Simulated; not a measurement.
What r²SCAN and CCSD(T) cost for C3H3ClN2S

C3H3ClN2S (SMILES Sn1nccc1Cl) has 10 atoms, and is taken here as neutral and with spin multiplicity 1. A run at the CCSD(T)/def2-SVP level (121 basis functions) took 14 s, on 2 threads of an Intel Xeon Platinum 8488C (Sapphire Rapids). Every run below took under a minute.

Neighbour distances include: C–Cl 1.71 Å, N–S 1.72 Å, N–N 1.36 Å, C–N 1.34 to 1.38 Å. Single points, run with an electronic-structure code. Each one ran with 2 threads of an Intel Xeon Platinum 8488C (Sapphire Rapids).

Method   Basis                       Energy (hartree)  Correlation energy (hartree)  Wall time  Notes
MP2      def2-TZVPP (281 functions)  −1082.55847       −1.24343                      9.6 s      15 frozen orbitals
CCSD(T)  def2-SVP (121 functions)    −1081.82928       −1.06663                      14 s       15 frozen orbitals

No cost ratio is given, since the runs differ in settings.

Another geometry was used too. Neighbour distances include: C–Cl 1.71 Å, N–S 1.71 Å, N–N 1.33 Å, C–N 1.32 to 1.36 Å. Single point, run with an electronic-structure code. Settings: def2-SVP (121 functions); no search from other starts. r²SCAN-D4 took 2.9 s on 2 threads of an Intel Xeon Platinum 8488C (Sapphire Rapids). Result: energy −1083.34784 hartree, HOMO–LUMO gap 4.51 eV.

The CCSD(T)/def2-SVP run was launched with:
    dft run input.yaml --threads 2 --pin off --max-ram 5220MiB --events-out events.jsonl --progress --plain --runs-dir runs

Times are wall-clock times, each measured once on a host shared with other jobs, which makes it rough. The program was a development build of December 2026, and later builds may differ in speed. Unless noted, its times include a search for a lower state from other starts. Results belong to these settings; their convergence is not shown here.
